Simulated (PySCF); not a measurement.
# The cost of calculations on C2H7BF4O5Si2

C2H7BF4O5Si2 (SMILES FC(F)=C(F)F.O[SiH2]O[SiH2]OB(O)O) has 21 atoms, and is taken here as neutral and with spin multiplicity 1. An NMR calculation at the PBE0/pcSseg-1 level (287 basis functions) took 2.1 min in PySCF, on 1 thread of an Arm Neoverse V2.

Neighbour distances include: Si–O 1.60 to 1.66 Å, C–F 1.31 to 1.32 Å, B–O 1.35 to 1.40 Å, C–C 1.32 Å. No bond of normal length joins BSi2H7O5 and C2F4, which come within 2.04 Å. NMR calculations, run with PySCF 2.14.0 (with in-house routines). Settings: density fitting. Each run used 1 thread of an Arm Neoverse V2.

| Method | Basis | Mean C shielding (ppm) | Mean H shielding (ppm) | HOMO–LUMO gap (eV) | Wall time | Notes |
| --- | --- | --- | --- | --- | --- | --- |
| LDA | 6-31G* (218 functions) | 48.7 | 26.81 | 5.68 | 35 s | continuum solvent, methanol |
| PBE0 | pcSseg-1 (287 functions) | 31.7 | 27.26 | 8.30 | 2.1 min | also field gradients |

No cost ratio is given, since the runs differ in settings.

Each time is the wall time of a single run on a shared host, where other jobs can slow it. Results belong to these settings; their convergence is not shown here.
